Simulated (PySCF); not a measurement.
# What PBE and CCSD(T) cost for C3H10SSi

C3H10SSi has 15 atoms, and is taken here as neutral and with spin multiplicity 1. A run at the CCSD(T)/def2-TZVP level (227 basis functions) took 11 min in PySCF, on 2 threads of an Intel Xeon 6975P-C (Granite Rapids).

Neighbour distances: Si–S 2.16 Å, Si–C 1.87 Å, S–H 1.34 Å, C–H 1.09 Å. Single points, run with PySCF 2.14.0. Settings: density fitting.

| Method | Basis | Energy (hartree) | Correlation energy (hartree) | HOMO–LUMO gap (eV) | Dipole (D) | Wall time | Hardware | Notes |
| --- | --- | --- | --- | --- | --- | --- | --- | --- |
| PBE-D4 | def2-TZVPP (317 functions) | −807.67506 | – | 5.47 | 1.74 | 13 s | 8 threads, Intel Xeon Platinum 8488C (Sapphire Rapids) |  |
| SVWN5 | def2-TZVPP (317 functions) | −804.48415 | – | 5.40 | 1.80 | 8.4 s | 8 threads, Intel Xeon Platinum 8488C (Sapphire Rapids) |  |
| r²SCAN-D4 | def2-TZVPP (317 functions) | −808.03925 | – | 6.21 | 1.82 | 21 s | 8 threads, Intel Xeon Platinum 8488C (Sapphire Rapids) |  |
| B3LYP-D4 | def2-TZVPP (317 functions) | −808.23311 | – | 6.99 | 1.76 | 11 s | 8 threads, Intel Xeon Platinum 8488C (Sapphire Rapids) |  |
| PBE0-D4 | def2-TZVPP (317 functions) | −807.76396 | – | 7.54 | 1.80 | 11 s | 8 threads, Intel Xeon Platinum 8488C (Sapphire Rapids) |  |
| ωB97M-V | def2-TZVPP (317 functions) | −808.04206 | – | 11.27 | 1.76 | 46 s | 8 threads, Intel Xeon Platinum 8488C (Sapphire Rapids) |  |
| PBE-QIDH | def2-TZVPP (317 functions) | −807.56985 | – | – | – | 12 s | 8 threads, Intel Xeon Platinum 8488C (Sapphire Rapids) | 13 frozen orbitals |
| MP2 | def2-TZVPP (317 functions) | −806.87290 | −0.84207 | – | – | 3.6 s | 8 threads, Intel Xeon Platinum 8488C (Sapphire Rapids) | 13 frozen orbitals |
| CCSD(T) | def2-SVP (128 functions) | −806.42065 | −0.76514 | – | – | 38 s | 8 threads, Intel Xeon Platinum 8488C (Sapphire Rapids) | 13 frozen orbitals |
| CCSD(T) | def2-TZVP (227 functions) | −806.94495 | −0.91807 | – | – | 11 min | 2 threads, Intel Xeon 6975P-C (Granite Rapids) | 13 frozen orbitals |

On like hardware and at like settings, r²SCAN-D4/def2-TZVPP took about 1.6 times as long as PBE-D4/def2-TZVPP, ωB97M-V/def2-TZVPP about 3.6 times and PBE-QIDH/def2-TZVPP about as long. No ratio to PBE-D4/def2-TZVPP is drawn for MP2/def2-TZVPP, CCSD(T)/def2-SVP or CCSD(T)/def2-TZVP, because of different hardware or settings or possibly different loads on the hosts.

Another geometry was used too. Neighbour distances: Si–S 2.17 Å, Si–C 1.87 to 1.88 Å, S–H 1.35 Å, C–H 1.10 Å. NMR calculations, computed with PySCF 2.14.0 (with in-house routines). Settings: pcSseg-1 (149 functions); density fitting. Hardware for each run: 1 thread of an Arm Neoverse N1.

| Method | Mean C shielding (ppm) | Mean H shielding (ppm) | HOMO–LUMO gap (eV) | Wall time |
| --- | --- | --- | --- | --- |
| PBE | 176.0 | 31.00 | 5.53 | 30 s |
| PBE0 | 180.7 | 31.06 | 7.64 | 22 s |

On like hardware and at like settings, PBE0 took about 0.74 times as long as PBE. A ratio under one can come from fewer iterations or a quieter host.

The CCSD(T)/def2-TZVP run was launched with `python input.py`.

Times are wall-clock times, each measured once on a host shared with other jobs, which makes it rough. Results belong to these settings; their convergence is not shown here.
